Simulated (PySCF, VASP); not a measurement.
# SiH2Se2 at 3 levels of theory: results, times and hardware

The system is SiH2Se2 in a periodic box. A run at the G₀W₀@PBE0 level (5 atoms, 1×1×1 k mesh) took 41 s in PySCF, on 2 threads of an Arm Neoverse V1, building on an earlier run.

Cell: 5 atoms, edges of 12.000 Å, angles of 90°. Single points, computed with PySCF 2.14.0. Settings: Gaussian basis def2-svp (all-electron); a 1×1×1 k mesh; no spin polarisation; integrals read from an earlier run. Each one ran with 2 threads of an Arm Neoverse V1.

| Method | Gap (eV) | Correlation energy (eV/atom) | Wall time | Notes |
| --- | --- | --- | --- | --- |
| RPA@PBE | – | −4.454 | 66 s | 23 frozen bands; time includes a second solve with a finite-size correction |
| G₀W₀@PBE0 | 8.01 | – | 41 s | 23 frozen bands |

No ratio is drawn from the two times, because of a start from an earlier run. The 8.01 eV of G₀W₀@PBE0 is a quasiparticle gap; its starting point has 4.01 eV.

The starting cell is the same as above. Relaxation of the atoms, run with VASP 6.6.1. Settings: plane waves to 900 eV with PAW (H_h, Se, Si); a 1×1×1 k mesh; no spin polarisation. LDA result: gap 1.91 eV.

The G₀W₀@PBE0 run was launched with `OMP_NUM_THREADS=2 python -u run.py > log`.

Each time is the wall time of a single run on a shared host, where other jobs can slow it. Gaps lie between the cell's highest filled and lowest empty level on the k mesh. The results hold for the settings shown, and need not be converged.
